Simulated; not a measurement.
# What LDA and PBE0 cost for CH8N3OV

CH8N3OV has 14 atoms, and is taken here with a charge of −1 and with spin multiplicity 2. A run at the PBE0/def2-SVPD level (201 basis functions) finished in 25 s, on 2 threads of an Intel Xeon Platinum 8259CL (Cascade Lake). Every run below took under a minute.

Neighbour distances include: V–O 1.76 Å, V–N 1.60 to 1.83 Å, C–O 1.38 Å, N–H 1.01 to 1.02 Å. Single point, computed with an electronic-structure code. Settings: def2-SVPD (201 functions); unrestricted; no search from other starts. PBE0 took 25 s on 2 threads of an Intel Xeon Platinum 8259CL (Cascade Lake). Result: energy −1225.63383 hartree.

Another geometry was used too. Neighbour distances include: V–O 1.76 Å, V–N 1.61 to 1.84 Å, C–O 1.39 Å, N–H 1.01 Å. Single point with forces, computed with an electronic-structure code. Settings: def2-SVPD (201 functions); unrestricted. LDA took 36 s on 4 threads of an Arm Neoverse V1. Result: energy −1221.80764 hartree.

The PBE0 run was launched with `dft run input.yaml --threads 2 --pin off --max-ram 6090MiB --events-out events.jsonl --progress --plain --runs-dir runs`.

Times are wall-clock times, each measured once on a host shared with other jobs, which makes it rough. The times of the program are those of a development build of December 2026. Unless noted, its times include a search for a lower state from other starts. The results hold for the settings shown, and need not be converged.
